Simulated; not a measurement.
# What PBEsol and HSE06 cost for Zn31SbSe32

The system is a supercell of composition Zn31SbSe32 with a charge of −1 per cell. A run at the HSE06 level (64 atoms, 1×1×1 shifted k mesh) finished in 43 s, on one NVIDIA GB200 GPU and 8 threads of an Arm Neoverse V2. Every run below took under a minute.

Cell: 64 atoms, edges of 11.267 Å, angles of 90°, 22.35 Å³ per atom. Single point with forces, populations and analysis of states, run with an electronic-structure code. Settings: plane waves to 420 eV with PAW; a 1×1×1 shifted k mesh; no spin polarisation; symmetry off. HSE06 took 43 s on one NVIDIA GB200 GPU and 8 threads of an Arm Neoverse V2. Result: gap 1.47 eV, largest force 0.182 eV/Å.

Starting cell: 64 atoms, edges of 11.267 Å, angles of 90°, 22.35 Å³ per atom. Its atoms' positions may differ from those above. Relaxation of the atoms, computed with an electronic-structure code. Further output: populations. Settings: plane waves to 420 eV with PAW; a 1×1×1 shifted k mesh; no spin polarisation; symmetry off. PBEsol took 9.1 s on one NVIDIA GB200 GPU and 8 threads of an Arm Neoverse V2. Result: gap 0.63 eV.

The HSE06 run was launched with `dft run in.yaml --threads 8 --pin off --max-ram 118750MiB --runs-dir r --events-out ev --progress --plain --backend cuda --devices 0, --max-vram 170GiB`.

Times are wall-clock times, each measured once on a host shared with other jobs, which makes it rough. Other jobs may have used the GPU too. The times of the program are those of a development build of December 2026. Gaps lie between the cell's highest filled and lowest empty level on the k mesh. The results hold for the settings shown, and need not be converged.
